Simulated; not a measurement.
# Timings for C2H10OSi3: r²SCAN, CCSD(T) and more

C2H10OSi3 (SMILES C=C[SiH](O)[SiH2][SiH3]) has 16 atoms, and is taken here as neutral and with spin multiplicity 1. A run at the CCSD(T)/def2-SVP level (146 basis functions) took 17 s, on 2 threads of an Intel Xeon Gold 6455B (Sapphire Rapids). Every run below took under a minute.

Neighbour distances include: Si–Si 2.35 Å, Si–O 1.70 Å, Si–C 1.88 Å, C–C 1.35 Å. Single points, computed with an electronic-structure code. Each one ran with 2 threads of an Intel Xeon Gold 6455B (Sapphire Rapids).
- MP2 (def2-TZVPP, 359 functions; 18 frozen orbitals): 12 s; energy −1024.27593 hartree, correlation energy −0.94137 hartree
- CCSD(T) (def2-SVP, 146 functions; 18 frozen orbitals): 17 s; energy −1023.70436 hartree, correlation energy −0.86357 hartree

No cost ratio is given, since the runs differ in settings.

Another geometry was used too. Neighbour distances include: Si–Si 2.31 to 2.32 Å, Si–O 1.64 Å, Si–C 1.89 Å, C–C 1.32 Å. Single point, computed with an electronic-structure code. Settings: def2-SVP (146 functions); no search from other starts. r²SCAN-D4 took 1.7 s on 2 threads of an Intel Xeon Gold 6455B (Sapphire Rapids). Result: energy −1025.37525 hartree, HOMO–LUMO gap 5.33 eV.

The CCSD(T)/def2-SVP run was launched with `dft run input.yaml --threads 2 --pin off --max-ram 5220MiB --events-out events.jsonl --progress --plain --runs-dir runs`.

Times are wall-clock times, each measured once on a host shared with other jobs, which makes it rough. The program was a development build of December 2026, and later builds may differ in speed. Unless noted, its times include a search for a lower state from other starts. Results belong to these settings; their convergence is not shown here.
